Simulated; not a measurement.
CHGeN at 11 levels of theory: results, times and hardware

CHGeN has 4 atoms, and is taken here as neutral and with spin multiplicity 5, which need not be its ground state. A run at the CCSDT(Q)/cc-pVDZ level (60 basis functions) finished in 86 s, on 1 thread of an Arm Neoverse V2. Every run below took under five minutes.

Neighbour distances: Ge–N 2.23 Å, Ge–C 2.12 Å, C–N 1.23 Å, N–H 1.01 Å. Single points, run with an electronic-structure code. Settings: unrestricted. Hardware for each run: 1 thread of an Arm Neoverse V2.

Method    Basis                   Energy (hartree)  Correlation energy (hartree)  Wall time  Notes
PBE       cc-pVDZ (60 functions)  −2169.71856       –                             6.0 s
r²SCAN    cc-pVDZ (60 functions)  −2170.08443       –                             14 s
HF        cc-pVDZ (60 functions)  −2168.00358       –                             2.4 s
HSE06     cc-pVDZ (60 functions)  −2169.76881       –                             6.0 s
PBE0      cc-pVDZ (60 functions)  −2169.77201       –                             7.0 s
ωB97M-V   cc-pVDZ (60 functions)  −2169.99297       –                             32 s
B2PLYP    cc-pVDZ (60 functions)  −2169.63071       –                             11 s       16 frozen orbitals
RPA@PBE   cc-pVDZ (60 functions)  −2168.48629       −0.53154                      8.5 s      16 frozen orbitals
CCSD(T)   cc-pVDZ (60 functions)  −2168.35110       −0.34752                      19 s       16 frozen orbitals
CCSDT     6-31G (49 functions)    −2167.87962       −0.23336                      2.0 min    16 frozen orbitals; no search from other starts; also forces
CCSDT(Q)  cc-pVDZ (60 functions)  −2168.35399       −0.35041                      86 s       16 frozen orbitals

No ratio to PBE/cc-pVDZ is drawn for the higher levels, because of different settings or searches for a lower state. CCSDT(Q)/cc-pVDZ lies 2.89 millihartree below CCSD(T)/cc-pVDZ.

The CCSDT(Q)/cc-pVDZ run was launched with:
    dft run in.yaml --threads 1 --pin off --events-out ev --progress --plain --max-ram 2393MiB

Each time is the wall time of a single run on a shared host, where other jobs can slow it. The times of the program are those of a development build of December 2026. Unless noted, its times include a search for a lower state from other starts. Results belong to these settings; their convergence is not shown here.
